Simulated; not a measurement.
# How long does CCSD(T) take for MoSe4?

MoSe4 has 5 atoms, and is taken here as neutral and with spin multiplicity 1. A run at the CCSD(T)/def2-SVP level (159 basis functions) took 3.2 min, on 4 threads of an Arm Neoverse V2, building on an earlier run. Every run below took under five minutes.

Neighbour distances: Mo–Se 2.25 to 2.45 Å, Se–Se 2.36 Å. Single points, run with an electronic-structure code. Settings: no search from other starts; core potential; started from an earlier run. Hardware for each run: 4 threads of an Arm Neoverse V2.

| Method | Basis | Energy (hartree) | Correlation energy (hartree) | HOMO–LUMO gap (eV) | Dipole (D) | Wall time | Notes |
| --- | --- | --- | --- | --- | --- | --- | --- |
| LDA | def2-TZVP (232 functions) | −9660.84296 | – | 0.74 | – | 2.6 s |  |
| PBE-D4 | def2-TZVP (232 functions) | −9673.21837 | – | 0.77 | – | 3.9 s |  |
| r²SCAN-D4 | def2-TZVP (232 functions) | −9674.59443 | – | 0.90 | – | 10 s |  |
| PBE0-D4 | def2-TZVP (232 functions) | −9673.44003 | – | 2.25 | 1.33 | 17 s | also forces |
| ωB97M-V | def2-TZVP (232 functions) | −9673.92267 | – | 6.02 | – | 30 s |  |
| MP2 | def2-TZVP (232 functions) | −9668.60384 | −1.64576 | – | – | 14 s | 36 frozen orbitals |
| RPA@PBE | def2-TZVP (232 functions) | −9669.08385 | −2.23067 | – | – | 37 s | 36 frozen orbitals |
| CCSD(T) | def2-SVP (159 functions) | −9667.13336 | −1.39462 | – | – | 3.2 min | 36 frozen orbitals |

No ratio to PBE-D4/def2-TZVP is drawn for the higher levels, because of different settings or a start from an earlier run. The T1 diagnostic reaches 0.060, so coupled cluster is less dependable here than usual.

The CCSD(T)/def2-SVP run was launched with `dft run in.yaml --threads 4 --pin off --events-out ev --progress --plain --max-ram 4787MiB`.

Times are wall-clock times, each measured once on a host shared with other jobs, which makes it rough. The program was a development build of December 2026, and later builds may differ in speed. Results belong to these settings; their convergence is not shown here.
